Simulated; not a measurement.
Timings for GaAlSi2H3: HF and r²SCAN

GaAlSi2H3 has 7 atoms, and is taken here with a charge of +1 and with spin multiplicity 1. A run at the r²SCAN-D4/def2-SVP level (101 basis functions) finished in 1.6 s, on 1 thread of an AMD EPYC 9R45 (Zen 5). Every run below took under ten seconds.

Neighbour distances: Si–Si 2.29 Å, Al–Si 2.54 to 2.65 Å, Al–H 1.54 to 1.70 Å. No bond of normal length joins AlSi2H3 and Ga, which come within 2.56 Å. Single points, computed with an electronic-structure code. Hardware for each run: 1 thread of an AMD EPYC 9R45 (Zen 5).

Method     Basis                     Energy (hartree)  HOMO–LUMO gap (eV)  Wall time  Notes
r²SCAN-D4  def2-SVP (101 functions)  −2747.09373       0.84                1.6 s      no search from other starts
HF         STO-3G (48 functions)     −2712.43338       –                   1.9 s

No ratio is drawn from the two times, since the runs differ in settings.

The r²SCAN-D4/def2-SVP run was launched with:
    dft run input.yaml --threads 1 --pin off --max-ram 2610MiB --events-out events.jsonl --progress --plain --runs-dir runs

Times are wall-clock times, each measured once on a shared host, where other jobs can slow it. The program was a development build of December 2026, and later builds may differ in speed. Unless noted, its times include a search for a lower state from other starts. Results belong to these settings; their convergence is not shown here.
